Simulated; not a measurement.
# Si2Te4 at 3 levels of theory: results, times and hardware

Si2Te4 has 6 atoms, and is taken here with a charge of +1 and with spin multiplicity 2. A run at the PBE0-D4/def2-TZVP level (274 basis functions) needed 24 s, on 4 threads of an Arm Neoverse V2. Every run below took under a minute.

Neighbour distances: Te–Te 2.84 Å, Si–Te 2.49 to 2.56 Å. Single points, computed with an electronic-structure code. Settings: def2-TZVP (274 functions); unrestricted; no search from other starts; core potential. Each one ran with 4 threads of an Arm Neoverse V2.
- PBE-D4 (started from an earlier run): 10 s; energy −1650.71553 hartree
- revPBE-D4 (started from an earlier run): 11 s; energy −1651.10265 hartree
- PBE0-D4: 24 s; energy −1650.81518 hartree

No ratio to PBE-D4 is drawn for PBE0-D4, since the runs differ in settings.

The PBE0-D4 run was launched with `dft run in.yaml --threads 4 --pin off --events-out ev --progress --plain --max-ram 4787MiB`.

Each time is the wall time of a single run on a host shared with other jobs, which makes it rough. The program was a development build of December 2026, and later builds may differ in speed. The results hold for the settings shown, and need not be converged.
